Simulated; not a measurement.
# Cd3SeS2: results and run times by method

The system is a crystal of composition Cd3SeS2. A run at the r²SCAN level (6 atoms, 8×8×8 k mesh) needed 1.7 min, on 1 thread of an Arm Neoverse V2. Every run below took under ten minutes.

Cell: 6 atoms, space group Imm2, edges of 7.370 Å, angles of 146.5°, 59.9° and 131.9°, 27.20 Å³ per atom. Single points with forces and stress, run with an electronic-structure code. Settings: an 8×8×8 k mesh; no spin polarisation. Each one ran with 1 thread of an Arm Neoverse V2.
- PBE (plane waves to 420 eV with PAW; also bands on a path, DOS, Bader charges and populations): 5.8 min; gap 0.79 eV, pressure 0.0 GPa, largest force 0.002 eV/Å
- r²SCAN (plane waves to 500 eV with PAW): 1.7 min; gap 1.24 eV, pressure −1.4 GPa, largest force 0.011 eV/Å

No ratio is drawn from the two times, since the runs differ in settings.

The r²SCAN run was launched with `dft run input.yaml --threads 1 --pin off --max-ram 2560MiB --backend cpu --events-out ev --progress --plain --runs-dir out`.

Times are wall-clock times, each measured once on a host shared with other jobs, which makes it rough. The times of the program are those of a development build of December 2026. Gaps are read on the k mesh, which can miss the band edges. Results belong to these settings; their convergence is not shown here.
